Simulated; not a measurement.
# How long does r²SCAN take for MgSO4?

The system is a crystal of composition MgSO4. A relaxation of cell and atoms at the r²SCAN level (12 atoms, 6×6×4 k mesh) finished in 6.4 min, on 1 thread of an Arm Neoverse N1. Every run below took under ten minutes.

Starting cell: 12 atoms, space group Cmcm, edges of 4.790, 4.790 and 6.619 Å, angles of 90°, 90° and 113.8°, 11.58 Å³ per atom. Relaxations of cell and atoms, computed with an electronic-structure code. Settings: a 6×6×4 k mesh; no spin polarisation.

| Method | Basis | Relaxed volume (Å³/atom) | Gap (eV) | Wall time | Hardware |
| --- | --- | --- | --- | --- | --- |
| PBE | PAW, 420 eV | 11.59 | 5.46 | 50 s | 1 thread, Arm Neoverse V1 |
| r²SCAN | PAW, 500 eV | 11.02 | 6.59 | 6.4 min | 1 thread, Arm Neoverse N1 |

No cost ratio is given, since the runs differ in hardware and settings.

The r²SCAN run was launched with `dft run input.yaml --threads 1 --pin off --max-ram 2560MiB --backend cpu --events-out ev --progress --plain --runs-dir out`.

Times are wall-clock times, each measured once on a host shared with other jobs, which makes it rough. The program was a development build of December 2026, and later builds may differ in speed. Gaps are read on the k mesh, which can miss the band edges. The results hold for the settings shown, and need not be converged.
